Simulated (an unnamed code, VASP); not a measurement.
# Ru19Al at 2 levels of theory: results, times and hardware

The system is a slab of composition Ru19Al. A relaxation of the atoms at the r²SCAN+rVV10 level (20 atoms, 6×6×1 k mesh) finished in 2.6 min in the unnamed code, on 4 threads of an AMD EPYC 9R14 (Zen 4).

Starting cell: 20 atoms, edges of 5.392, 5.392 and 20.519 Å, angles of 90°, 90° and 120°. Relaxation of the atoms, computed with the unnamed code. Settings: plane waves to 500 eV with PAW (an earlier set); a 6×6×1 k mesh; no spin polarisation. r²SCAN+rVV10 took 2.6 min on 4 threads of an AMD EPYC 9R14 (Zen 4). Result: no gap.

Another structure of this composition: 20 atoms, edges of 5.440, 5.440 and 20.594 Å, angles of 90°, 90° and 120°. Single point with forces, stress and fields on a grid, computed with VASP 6.6.1. Settings: plane waves to 400 eV with PAW (Al, Ru_pv); a 12×12×1 k mesh; no spin polarisation; PBE. Result: no gap, largest force 0.062 eV/Å.

The r²SCAN+rVV10 run was launched with `dft run input.yaml --threads 4 --pin off --max-ram 10240MiB --backend cpu --events-out ev --progress --plain --runs-dir out`.

Each time is the wall time of a single run on a shared host, where other jobs can slow it. The times of the unnamed code are those of a development build of December 2026. The results hold for the settings shown, and need not be converged.
